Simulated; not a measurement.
# How long does RPA@PBE take for C5H15GeN3?

C5H15GeN3 has 24 atoms, and is taken here as neutral and with spin multiplicity 1. A run at the RPA@PBE/def2-SVP level (219 basis functions) needed 12 s, on 4 threads of an Arm Neoverse V2, building on an earlier run. Every run below took under a minute.

Neighbour distances include: Ge–N 1.83 to 1.84 Å, Ge–C 1.94 Å, C–N 1.45 Å, C–C 1.34 Å. Single points, computed with an electronic-structure code. Settings: no search from other starts. Each one ran with 4 threads of an Arm Neoverse V2.

| Method | Basis | Energy (hartree) | Correlation energy (hartree) | HOMO–LUMO gap (eV) | Wall time | Notes |
| --- | --- | --- | --- | --- | --- | --- |
| PBE-D4 | def2-SVP (219 functions) | −2439.50849 | – | 3.42 | 3.2 s | started from an earlier run |
| r²SCAN-D4 | def2-TZVP (386 functions) | −2440.73528 | – | 3.88 | 12 s | started from an earlier run |
| HF | 6-31G (129 functions) | −2436.29896 | – | 13.10 | 1.4 s |  |
| B3LYP-D4 | 6-31G (129 functions) | −2440.45934 | – | 5.39 | 3.0 s |  |
| HSE06-D4 | def2-TZVP (386 functions) | −2440.25425 | – | 4.98 | 14 s | started from an earlier run |
| PBE0-D4 | def2-SVP (219 functions) | −2439.61215 | – | 5.82 | 5.5 s | started from an earlier run |
| MP2 | def2-SVP (219 functions) | −2437.69125 | −1.43857 | – | 6.0 s | 17 frozen orbitals; started from an earlier run |
| RPA@PBE | def2-SVP (219 functions) | −2438.46815 | −2.30176 | – | 12 s | 17 frozen orbitals; started from an earlier run |

At the same numerical settings on the same kind of machine, B3LYP-D4/6-31G took about 2.1 times as long as HF/6-31G. No ratio to HF/6-31G is drawn for the other higher levels, since the runs differ in settings.

The RPA@PBE/def2-SVP run was launched with `dft run in.yaml --threads 4 --pin off --events-out ev --progress --plain --max-ram 6963MiB`.

Times are wall-clock times, each measured once on a shared host, where other jobs can slow it. The program was a development build of December 2026, and later builds may differ in speed. The results hold for the settings shown, and need not be converged.
